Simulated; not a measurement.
Timings for Si18CN23H: PBEsol and HSE06

The system is a supercell of composition Si18CN23H. A relaxation of the atoms at the HSE06 level (43 atoms, 1×1×1 shifted k mesh) finished in 68 s, on 7 threads of an Arm Neoverse V2. Every run below took under five minutes.

Starting cell: 43 atoms, edges of 7.625, 7.625 and 8.731 Å, angles of 90°, 90° and 120°, 10.22 Å³ per atom. Relaxation of the atoms, computed with an electronic-structure code. Further output: populations and analysis of states. Settings: plane waves to 420 eV with PAW; a 1×1×1 shifted k mesh; no spin polarisation; symmetry off. HSE06 took 68 s on 7 threads of an Arm Neoverse V2. Result: gap 6.57 eV.

Starting cell: 43 atoms, edges of 7.625, 7.625 and 8.731 Å, angles of 90°, 90° and 120°, 10.22 Å³ per atom. Its atoms' positions may differ from those above. Relaxation of the atoms, computed with an electronic-structure code. Further output: populations. Settings: plane waves to 420 eV with PAW; a 1×1×1 shifted k mesh; no spin polarisation; symmetry off. PBEsol took 22 s on 7 threads of an Arm Neoverse V2. Result: gap 4.99 eV.

The HSE06 run was launched with:
    dft run in.yaml --threads 7 --pin off --max-ram 26600MiB --runs-dir r --events-out ev --progress --plain

Each time is the wall time of a single run on a host shared with other jobs, which makes it rough. The times of the program are those of a development build of December 2026. Gaps lie between the cell's highest filled and lowest empty level on the k mesh. The 1×1×1 mesh is coarse, and a denser one would cost more. Results belong to these settings; their convergence is not shown here.
